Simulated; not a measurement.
# C2H8B at 4 levels of theory: results, times and hardware

C2H8B (SMILES C[BH2-]C) has 11 atoms, and is taken here with a charge of −1 and with spin multiplicity 1. A run at the CCSD(T)/def2-SVPD level (124 basis functions) took 7.5 s, on 2 threads of an Arm Neoverse V2.

Neighbour distances: B–C 1.65 Å, C–H 1.11 Å, B–H 1.26 Å. Single points, run with an electronic-structure code. Each run used 2 threads of an Arm Neoverse V2.
- PBE0 (def2-TZVPD, 183 functions; also forces): 2.5 s; energy −105.79087 hartree, HOMO–LUMO gap 5.64 eV
- MP2 (def2-TZVPPD, 247 functions; 3 frozen orbitals): 2.9 s; energy −105.62040 hartree, correlation energy −0.51959 hartree
- CCSD(T) (def2-SVPD, 124 functions; 3 frozen orbitals): 7.5 s; energy −105.50233 hartree, correlation energy −0.51165 hartree

No ratio to PBE0/def2-TZVPD is drawn for MP2/def2-TZVPPD or CCSD(T)/def2-SVPD, since the runs differ in settings.

Another geometry was used too. Neighbour distances: B–C 1.65 Å, C–H 1.09 to 1.10 Å, B–H 1.23 Å. Single point, computed with an electronic-structure code. Settings: def2-SVPD (124 functions); no search from other starts. r²SCAN-D4 took 1.4 s on 2 threads of an Arm Neoverse V2. Result: energy −105.74719 hartree.

The CCSD(T)/def2-SVPD run was launched with `dft run input.yaml --threads 2 --pin off --max-ram 4350MiB --events-out events.jsonl --progress --plain --runs-dir runs`.

Each time is the wall time of a single run on a host shared with other jobs, which makes it rough. The program was a development build of December 2026, and later builds may differ in speed. Unless noted, its times include a search for a lower state from other starts. Results belong to these settings; their convergence is not shown here.
